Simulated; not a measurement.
# What HF and r²SCAN cost for CH6BFN

CH6BFN (SMILES BF.C=[NH2+]) has 10 atoms, and is taken here with a charge of +1 and with spin multiplicity 1. A run at the r²SCAN-D4/def2-SVP level (86 basis functions) needed 1.1 s, on 2 threads of an Arm Neoverse V1.

Neighbour distances include: B–F 1.33 Å, C–N 1.26 Å, N–H 1.02 to 1.03 Å, C–H 1.09 Å. No bond of normal length joins CH4N and BH2F, which come within 1.79 Å. Single points, computed with an electronic-structure code. Each run used 2 threads of an Arm Neoverse V1.
- r²SCAN-D4 (def2-SVP, 86 functions; no search from other starts): 1.1 s; energy −220.61473 hartree
- HF (STO-3G, 26 functions): 0.10 s; energy −216.85106 hartree

No cost ratio is given, since the runs differ in settings.

The r²SCAN-D4/def2-SVP run was launched with `dft run input.yaml --threads 2 --pin off --max-ram 4350MiB --events-out events.jsonl --progress --plain --runs-dir runs`.

Each time is the wall time of a single run on a shared host, where other jobs can slow it. The program was a development build of December 2026, and later builds may differ in speed. Unless noted, its times include a search for a lower state from other starts. The results hold for the settings shown, and need not be converged.
